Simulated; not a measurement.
# Timings for VW3: PBE and r²SCAN

The system is a crystal of composition VW3. A relaxation of cell and atoms at the r²SCAN level (4 atoms, 4×4×4 k mesh) needed 27 s, on 1 thread of an Arm Neoverse V2. Every run below took under a minute.

Starting cell: 4 atoms, space group Pm-3m, edges of 4.095 Å, angles of 90°, 17.17 Å³ per atom. Relaxations of cell and atoms, run with an electronic-structure code. Settings: a 4×4×4 k mesh; no spin polarisation.

| Method | Basis | Relaxed volume (Å³/atom) | Gap (eV) | Wall time | Hardware |
| --- | --- | --- | --- | --- | --- |
| PBE | PAW, 420 eV | 23.40 | none | 43 s | 1 thread, AMD EPYC (Zen 3) |
| r²SCAN | PAW, 500 eV | 22.81 | none | 27 s | 1 thread, Arm Neoverse V2 |

No cost ratio is given, since the runs differ in hardware and settings. A busy host probably lengthened the run of PBE.

The r²SCAN run was launched with `dft run input.yaml --threads 1 --pin off --max-ram 3072MiB --backend cpu --events-out ev --progress --plain --runs-dir out`.

Each time is the wall time of a single run on a shared host, where other jobs can slow it. The program was a development build of December 2026, and later builds may differ in speed. Results belong to these settings; their convergence is not shown here.
